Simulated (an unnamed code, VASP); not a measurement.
# Timings for Cu2Zn: PBE and r²SCAN

The system is a crystal of composition Cu2Zn. A run at the r²SCAN level (3 atoms, 24×24×8 k mesh) needed 23 min in VASP, with 1 MPI rank on an AMD EPYC (Zen 5).

Cell: 3 atoms, space group P-3m1, edges of 2.584, 2.584 and 6.293 Å, angles of 90°, 90° and 120°, 12.13 Å³ per atom. Single points with forces and stress, run with VASP 6.6.1. Settings: no spin polarisation.

| Method | Basis | k mesh | Gap (eV) | Pressure (GPa) | Largest force (eV/Å) | Wall time | Hardware |
| --- | --- | --- | --- | --- | --- | --- | --- |
| PBE | PAW (Cu, Zn), 500 eV | 12×12×4 | none | 6.9 | 0.034 | 31 s | 1 MPI rank, Intel Xeon Platinum 8488C (Sapphire Rapids) |
| r²SCAN | PAW (Cu, Zn), 660 eV | 24×24×8 | none | 0.8 | 0.001 | 23 min | 1 MPI rank, AMD EPYC (Zen 5) |

No cost ratio is given, since the runs differ in hardware and settings. The time of r²SCAN includes a first step with PBE, which took 5.7 min.

The starting cell is the same as above. Relaxation of cell and atoms, computed with the unnamed code. Settings: plane waves to 500 eV with PAW; a 24×24×8 k mesh; no spin polarisation; r²SCAN. Result: relaxed volume 12.15 Å³/atom, no gap.

Each step of the r²SCAN (VASP) run was launched with `mpirun -np 1 vasp_std > vasp.out`.

Each time is the wall time of a single run on a shared host, where other jobs can slow it. The unnamed code was a development build of December 2026. The results hold for the settings shown, and need not be converged.
